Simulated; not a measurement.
The cost of calculations on CsGa3

The system is a crystal of composition CsGa3. A run at the r²SCAN level (4 atoms, 12×12×6 k mesh) finished in 35 s, on 1 thread of an Arm Neoverse V1. Every run below took under five minutes.

Cell: 4 atoms, space group P6/mmm, edges of 5.209, 5.209 and 6.289 Å, angles of 90°, 90° and 120°, 36.94 Å³ per atom. Single points with forces and stress, computed with an electronic-structure code. Settings: a 12×12×6 k mesh; no spin polarisation. Each run used 1 thread of an Arm Neoverse V1.

Method  Basis        Gap (eV)  Pressure (GPa)  Wall time  Notes
PBE     PAW, 420 eV  none      0.0             79 s       also bands on a path, DOS, Bader charges, populations and fields on a grid
r²SCAN  PAW, 500 eV  none      −1.1            35 s

No cost ratio is given, since the runs differ in settings.

The r²SCAN run was launched with:
    dft run input.yaml --threads 1 --pin off --max-ram 2560MiB --backend cpu --events-out ev --progress --plain --runs-dir out

Each time is the wall time of a single run on a host shared with other jobs, which makes it rough. The times of the program are those of a development build of December 2026. The results hold for the settings shown, and need not be converged.
